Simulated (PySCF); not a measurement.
How long does B3LYP take for C4H3FO?

C4H3FO (SMILES O=C1CC=C1F) has 9 atoms, and is taken here as neutral and with spin multiplicity 1. A run at the B3LYP/def2-TZVP level (204 basis functions) needed 7.2 s in PySCF, on 1 thread of an AMD EPYC 7B13 (Zen 3). Every run below took under ten seconds.

Neighbour distances: C–F 1.33 Å, C–O 1.19 Å, C–C 1.34 to 1.55 Å, C–H 1.07 to 1.09 Å. NMR calculation with field gradients and fields on a grid, run with PySCF 2.14.0 (with in-house routines). Settings: pcSseg-1 (117 functions); density fitting. PBE0 took 8.9 s on 1 thread of an Arm Neoverse V2. Result: mean C shielding 53.4 ppm, mean H shielding 27.37 ppm, HOMO–LUMO gap 6.03 eV.

Neighbour distances: C–F 1.33 Å, C–O 1.19 Å, C–C 1.34 to 1.55 Å, C–H 1.07 to 1.09 Å. Single point, run with PySCF 2.14.0 (with in-house routines). Settings: def2-TZVP (204 functions); density fitting. B3LYP took 7.2 s on 1 thread of an AMD EPYC 7B13 (Zen 3). Result: energy −329.36327 hartree, HOMO–LUMO gap 5.51 eV, dipole 3.56 D.

Times are wall-clock times, each measured once on a shared host, where other jobs can slow it. The results hold for the settings shown, and need not be converged.
